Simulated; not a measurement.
# Timings for C2H4FNSi: SVWN5 and ωB97X-V

C2H4FNSi has 9 atoms, and is taken here with a charge of +1 and with spin multiplicity 2. A run at the ωB97X-V/ANO-RCC-VTZP level (210 basis functions) took 39 s, on 2 threads of an AMD EPYC 7B13 (Zen 3). Every run below took under a minute.

Neighbour distances include: Si–N 1.79 Å, Si–C 1.91 to 2.21 Å, C–F 1.38 Å, C–N 1.28 Å. Single points, run with an electronic-structure code. Settings: unrestricted. Each one ran with 2 threads of an AMD EPYC 7B13 (Zen 3).

| Method | Basis | Energy (hartree) | Wall time | Notes |
| --- | --- | --- | --- | --- |
| SVWN5 | aug-cc-pVTZ (326 functions) | −519.45277 | 10 s |  |
| ωB97X-V | ANO-RCC-VTZP (210 functions) | −523.04808 | 39 s | also forces |

No cost ratio is given, since the runs differ in settings.

The ωB97X-V/ANO-RCC-VTZP run was launched with `dft run in.yaml --threads 2 --pin off --events-out ev --progress --plain --max-ram 4352MiB`.

Each time is the wall time of a single run on a host shared with other jobs, which makes it rough. The times of the program are those of a development build of December 2026. Unless noted, its times include a search for a lower state from other starts. Results belong to these settings; their convergence is not shown here.
